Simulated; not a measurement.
# What PBEsol and HSE06 cost for Ti17Sn7O48

The system is a periodic cell of composition Ti17Sn7O48. A run at the HSE06 level (72 atoms, 1×1×1 k mesh) took 5.3 min, on 7 threads of an Arm Neoverse V2. Every run below took under ten minutes.

Starting cell: 72 atoms, space group P1, edges of 9.293, 9.293 and 9.071 Å, angles of 90°, 10.88 Å³ per atom. Relaxation of the atoms and part of the cell, run with an electronic-structure code. Further output: populations. Settings: plane waves to 420 eV with PAW; a 1×1×1 shifted k mesh; no spin polarisation; symmetry off. PBEsol took 2.5 min on 7 threads of an Arm Neoverse V2. Result: relaxed volume 10.94 Å³/atom, gap 2.39 eV.

Another cell: 72 atoms, space group P1, edges of 9.322, 9.307 and 9.079 Å, angles of 90°, 10.94 Å³ per atom. Single point with forces, populations and analysis of states, computed with an electronic-structure code. Settings: plane waves to 420 eV with PAW; a 1×1×1 k mesh; no spin polarisation. HSE06 took 5.3 min on 7 threads of an Arm Neoverse V2. Result: gap 3.72 eV, largest force 0.339 eV/Å.

Each time is the wall time of a single run on a shared host, where other jobs can slow it. The times of the program are those of a development build of December 2026. Gaps are read on the k mesh, which can miss the band edges. Results belong to these settings; their convergence is not shown here.
